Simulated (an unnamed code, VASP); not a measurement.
# Ba8Ti8O23 at 4 levels of theory: results, times and hardware

The system is a supercell of composition Ba8Ti8O23 with a charge of +2 per cell. A run at the HSE06 level (39 atoms, 1×1×1 shifted k mesh) needed 33 s in the unnamed code, on 8 threads of an Intel Xeon Platinum 8488C (Sapphire Rapids).

Cell: 39 atoms, edges of 7.969, 7.969 and 8.411 Å, angles of 90°, 13.70 Å³ per atom. Single points with forces, run with the unnamed code. Settings: no spin polarisation. Hardware for each run: 8 threads of an Intel Xeon Platinum 8488C (Sapphire Rapids).
- PBE (plane waves to 420 eV with PAW (an earlier set); 2×2×2 shifted mesh): 5.3 s; gap 2.49 eV, largest force 0.088 eV/Å
- r²SCAN (plane waves to 500 eV with PAW (an earlier set); 1×1×1 shifted mesh): 3.9 s; gap 2.82 eV, largest force 0.145 eV/Å
- HSE06 (plane waves to 420 eV with PAW (an earlier set); 1×1×1 shifted mesh): 33 s; gap 3.96 eV, largest force 0.462 eV/Å

No ratio to PBE is drawn for r²SCAN or HSE06, since the runs differ in settings.

Cell: 39 atoms, edges of 7.969, 7.969 and 8.411 Å, angles of 90°, 13.70 Å³ per atom. Its atoms' positions may differ from those above. Single point with forces and stress, computed with VASP 6.6.1. Settings: plane waves to 580 eV with PAW (Ba_sv, O, Ti_sv); a 1×1×1 k mesh; no spin polarisation; r²SCANh (PRECFOCK = Fast). Result: largest force 0.281 eV/Å.

The HSE06 run was launched with `dft run input.yaml --threads 8 --pin off --max-ram 18841MiB --backend cpu --events-out ev --progress --plain --runs-dir out`.

Each time is the wall time of a single run on a host shared with other jobs, which makes it rough. The times of the unnamed code are those of a development build of December 2026. Gaps lie between the cell's highest filled and lowest empty level on the k mesh. The 1×1×1 mesh is coarse, and a denser one would cost more. Results belong to these settings; their convergence is not shown here.
